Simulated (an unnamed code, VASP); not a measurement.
# KYS2 at 4 levels of theory: results, times and hardware

The system is a crystal of composition KYS2. A run at the G₀W₀@PBE level (4 atoms, 4×4×4 k mesh) needed 30 min in the unnamed code, on 2 threads of an Arm Neoverse V2.

Cell: 4 atoms, space group R-3m, edges of 7.677 Å, angles of 30.5°, 25.89 Å³ per atom. Single points, run with the unnamed code. Settings: no spin polarisation.

| Method | Basis | k mesh | Gap (eV) | Pressure (GPa) | Largest force (eV/Å) | Wall time | Hardware | Notes |
| --- | --- | --- | --- | --- | --- | --- | --- | --- |
| PBE | PAW, 420 eV | 8×8×8 | 2.34 | 0.4 | 0.012 | 8.9 s | 2 threads, Arm Neoverse N1 | also forces, stress and bands on a path |
| r²SCAN | PAW, 500 eV | 8×8×8 | 2.75 | 0.0 | 0.001 | 26 s | 2 threads, Arm Neoverse N1 | also forces, stress, bands on a path and fields on a grid |
| G₀W₀@PBE | PAW, 420 eV | 4×4×4 | 3.83 | – | – | 30 min | 2 threads, Arm Neoverse V2 | 715 empty bands; screening to 210 eV; contour deformation |

No ratio to PBE is drawn for r²SCAN or G₀W₀@PBE, since the runs differ in hardware or settings. The 3.83 eV of G₀W₀@PBE is a quasiparticle gap; its starting point has 2.33 eV.

Another cell: 4 atoms, space group R-3m, edges of 3.995, 3.995 and 7.604 Å, angles of 105.2°, 90° and 120°, 25.03 Å³ per atom. Single point with forces and stress, computed with VASP 6.6.1. Settings: plane waves to 400 eV with PAW (K_sv, S, Y_sv); a 3×3×3 k mesh; no spin polarisation. HSE06 result: gap 3.54 eV, pressure 1.9 GPa, largest force 0.030 eV/Å.

The G₀W₀@PBE run was launched with `dft run input.yaml --threads 2 --pin off --max-ram 3686MiB --backend cpu --events-out ev --progress --plain --runs-dir out`.

Each time is the wall time of a single run on a shared host, where other jobs can slow it. The times of the unnamed code are those of a development build of December 2026. Gaps are read on the k mesh, which can miss the band edges. Results belong to these settings; their convergence is not shown here.
